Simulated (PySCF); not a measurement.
# What BLYP and B3LYP cost for C3H3F2NSi

C3H3F2NSi (SMILES N#CC1(F)[SiH2]C1F) has 10 atoms, and is taken here as neutral and with spin multiplicity 1. An NMR calculation at the B3LYP/pcSseg-1 level (141 basis functions) took 12 s in PySCF, on 1 thread of an Arm Neoverse V1. Every run below took under a minute.

Neighbour distances include: Si–C 1.88 to 1.92 Å, C–F 1.35 to 1.36 Å, C–N 1.16 Å, C–C 1.44 to 1.52 Å. NMR calculations, run with PySCF 2.14.0 (with in-house routines). Settings: pcSseg-1 (141 functions); density fitting. Each run used 1 thread of an Arm Neoverse V1.

| Method | Mean C shielding (ppm) | Mean H shielding (ppm) | HOMO–LUMO gap (eV) | Wall time |
| --- | --- | --- | --- | --- |
| BLYP | 82.8 | 27.20 | 4.80 | 17 s |
| BP86 | 87.4 | 26.98 | 4.79 | 17 s |
| B3LYP | 88.4 | 27.25 | 6.50 | 12 s |
| B97-2 | 95.0 | 27.22 | 6.67 | 12 s |
| mPW1PW91 | 93.6 | 27.12 | 6.96 | 12 s |

On like hardware and at like settings, B3LYP took about 0.70 times as long as BLYP. A ratio under one can come from fewer iterations or a quieter host.

Times are wall-clock times, each measured once on a host shared with other jobs, which makes it rough. Results belong to these settings; their convergence is not shown here.
